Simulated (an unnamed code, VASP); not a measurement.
What PBE cost for Li2ThN2

The system is a crystal of composition Li2ThN2.

Cell: 5 atoms, space group P-3m1, edges of 3.697, 3.697 and 5.524 Å, angles of 90°, 90° and 120°, 13.08 Å³ per atom. Single points with forces, stress, populations and fields on a grid, run with the unnamed code. Settings: plane waves to 420 eV with PAW; a 4×4×2 k mesh; no spin polarisation. Hardware for each run: 8 threads of an Arm Neoverse V1.

Method  Gap (eV)  Pressure (GPa)  Largest force (eV/Å)  Wall time  Notes
PBE     2.48      0.0             0.001                 0.53 s
PBE0    4.27      −2.3            0.076                 5.7 s      also DOS

No ratio is drawn from the two times, since the runs differ in settings. The gap is 1.79 eV wider with PBE0 than with PBE.

Cell: 5 atoms, space group P-3m1, edges of 3.697, 3.697 and 5.524 Å, angles of 90°, 90° and 120°, 13.08 Å³ per atom. Single point, computed with VASP 6.6.1. Settings: plane waves to 500 eV with PAW (Li_GW, N_GW, Th); a 4×4×2 k mesh; no spin polarisation; G₀W₀@LDA (257 bands; screening to 140 eV; PRECFOCK = Fast). Result: gap 3.18 eV.

The 3.18 eV of G₀W₀@LDA is a quasiparticle gap; its starting point has 2.42 eV.

Each step of the G₀W₀@LDA run was launched with:
    mpirun -np 1 vasp_std > vasp.out

Each time is the wall time of a single run on a host shared with other jobs, which makes it rough. The times of the unnamed code are those of a development build of December 2026. Gaps are read on the k mesh, which can miss the band edges. Results belong to these settings; their convergence is not shown here.
